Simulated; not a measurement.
# What PBE and HSE06 cost for Zr7TaO16

The system is a supercell of composition Zr7TaO16 with a charge of −1 per cell. A run at the HSE06 level (24 atoms, 1×1×1 shifted k mesh) took 46 s, on 8 threads of an Arm Neoverse V1, building on an earlier run.

Cell: 24 atoms, edges of 7.511, 6.818 and 7.376 Å, angles of 63.8°, 65.7° and 61.7°, 12.02 Å³ per atom. Single points with forces, run with an electronic-structure code. Settings: a 1×1×1 shifted k mesh; spin-polarised; total moment held. Each one ran with 8 threads of an Arm Neoverse V1.

| Method | Basis | Gap (eV) | Largest force (eV/Å) | Net moment (μB) | Wall time | Notes |
| --- | --- | --- | --- | --- | --- | --- |
| PBE | PAW (an earlier set), 550 eV | 0.22 | 0.012 | 2.00 | 4.7 s |  |
| r²SCAN | PAW (an earlier set), 500 eV | 0.36 | 0.384 | 2.00 | 9.3 s |  |
| HSE06 | PAW (an earlier set), 420 eV | 0.98 | 0.746 | 2.00 | 46 s | started from an earlier run; also populations, field gradients and analysis of states |

No ratio to PBE is drawn for r²SCAN or HSE06, since the runs differ in settings. At one k point in this cell, the results of HSE06 may be off.

The HSE06 run was launched with `dft run input.yaml --threads 8 --pin off --max-ram 18841MiB --backend cpu --events-out ev --progress --plain --runs-dir out`.

Times are wall-clock times, each measured once on a host shared with other jobs, which makes it rough. The times of the program are those of a development build of December 2026. With spin, its times can include a search for a lower state. Gaps lie between the cell's highest filled and lowest empty level on the k mesh. The 1×1×1 mesh is coarse, and a denser one would cost more. The results hold for the settings shown, and need not be converged.
